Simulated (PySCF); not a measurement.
How long does PBE0 take for C5H7FO2S?

C5H7FO2S (SMILES CC1CC(F)=CS1(=O)=O) has 16 atoms, and is taken here as neutral and with spin multiplicity 1. An NMR calculation at the PBE0/pcSseg-1 level (195 basis functions) needed 33 s in PySCF, on 1 thread of an Arm Neoverse V1.

Neighbour distances include: S–O 1.43 Å, C–S 1.80 to 1.84 Å, C–F 1.34 Å, C–C 1.32 to 1.52 Å. NMR calculations, computed with PySCF 2.14.0 (with in-house routines). Settings: pcSseg-1 (195 functions); density fitting. Each run used 1 thread of an Arm Neoverse V1.

Method  Mean C shielding (ppm)  Mean H shielding (ppm)  HOMO–LUMO gap (eV)  Wall time  Notes
PBE     98.9                    28.90                   5.07                44 s
PBE0    103.7                   28.94                   7.43                33 s       also field gradients

No cost ratio is given, since the runs differ in settings.

Each time is the wall time of a single run on a host shared with other jobs, which makes it rough. Results belong to these settings; their convergence is not shown here.
